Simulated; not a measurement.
How long does r²SCAN take for CHSi3?

CHSi3 (SMILES [Si]=[Si]1C=[Si-]1) has 5 atoms, and is taken here with a charge of −1 and with spin multiplicity 1. A run at the r²SCAN-D4/def2-SVPD level (100 basis functions) took 1.9 s, on 1 thread of an Intel Xeon Platinum 8488C (Sapphire Rapids). Every run below took under ten seconds.

Neighbour distances: Si–Si 2.16 to 2.31 Å, Si–C 1.78 to 1.86 Å, C–H 1.10 Å. Single points, run with an electronic-structure code. Each one ran with 1 thread of an Intel Xeon Platinum 8488C (Sapphire Rapids).

Method     Basis                      Energy (hartree)  HOMO–LUMO gap (eV)  Wall time  Notes
r²SCAN-D4  def2-SVPD (100 functions)  −906.70553        0.78                1.9 s      no search from other starts
HF         STO-3G (33 functions)      −894.35812        –                   0.22 s

No ratio is drawn from the two times, since the runs differ in settings. The highest filled level lies above zero in at least one run, where the extra charge is then held only by the finite basis.

The r²SCAN-D4/def2-SVPD run was launched with:
    dft run input.yaml --threads 1 --pin off --max-ram 2610MiB --events-out events.jsonl --progress --plain --runs-dir runs

Times are wall-clock times, each measured once on a shared host, where other jobs can slow it. The program was a development build of December 2026, and later builds may differ in speed. Unless noted, its times include a search for a lower state from other starts. The results hold for the settings shown, and need not be converged.
